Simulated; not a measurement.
# Timings for C2H2Si: r²SCAN and PBE0

C2H2Si (SMILES C1=[Si]=C1) has 5 atoms, and is taken here as neutral and with spin multiplicity 3, which need not be its ground state. A run at the PBE0/def2-TZVPD level (135 basis functions) finished in 8.7 s, on 1 thread of an Arm Neoverse V1. Every run below took under ten seconds.

Neighbour distances: Si–C 1.84 Å, C–C 1.34 Å, C–H 1.09 Å. Single point, computed with an electronic-structure code. Settings: def2-TZVPD (135 functions); unrestricted. PBE0 took 8.7 s on 1 thread of an Arm Neoverse V1. Result: energy −366.52535 hartree.

Another geometry was used too. Neighbour distances: Si–C 1.88 Å, C–C 1.34 Å, C–H 1.08 Å. Single point, computed with an electronic-structure code. Settings: def2-SVP (56 functions); unrestricted; no search from other starts. r²SCAN-D4 took 1.8 s on 1 thread of an Intel Xeon Platinum 8488C (Sapphire Rapids). Result: energy −366.48331 hartree.

The PBE0/def2-TZVPD run was launched with `dft run input.yaml --threads 1 --pin off --max-ram 2610MiB --events-out events.jsonl --progress --plain --runs-dir runs`.

Each time is the wall time of a single run on a shared host, where other jobs can slow it. The times of the program are those of a development build of December 2026. Unless noted, its times include a search for a lower state from other starts. The results hold for the settings shown, and need not be converged.
